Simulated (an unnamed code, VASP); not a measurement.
What r²SCAN cost for RbLuS2

The system is a crystal of composition RbLuS2. A relaxation of cell and atoms at the r²SCAN+rVV10 level (4 atoms, 6×6×4 k mesh) took 33 min in VASP, with 1 MPI rank on an AMD EPYC (Zen 5).

Starting cell: 4 atoms, space group P4/mmm, edges of 4.170, 4.170 and 5.676 Å, angles of 90°, 24.68 Å³ per atom. Relaxation of cell and atoms, run with VASP 6.6.1. Settings: plane waves to 660 eV with PAW (Lu, Rb_sv, S); a 6×6×4 k mesh; no spin polarisation. r²SCAN+rVV10 took 33 min with 1 MPI rank on an AMD EPYC (Zen 5). Result: relaxed volume 25.32 Å³/atom, gap 0.53 eV.

The time of r²SCAN+rVV10 includes a first relaxation with PBE, which took 10 min.

Starting cell: 4 atoms, space group P4/mmm, edges of 4.272, 4.272 and 5.698 Å, angles of 90°, 26.00 Å³ per atom. Relaxation of cell and atoms, computed with the unnamed code. Settings: plane waves to 420 eV with PAW; a 6×6×4 k mesh; no spin polarisation; PBEsol. Result: relaxed volume 24.68 Å³/atom, gap 0.16 eV.

Each step of the r²SCAN+rVV10 run was launched with:
    mpirun -np 1 vasp_std > vasp.out

Times are wall-clock times, each measured once on a shared host, where other jobs can slow it. The unnamed code was a development build of December 2026. Gaps are read on the k mesh, which can miss the band edges. Results belong to these settings; their convergence is not shown here.
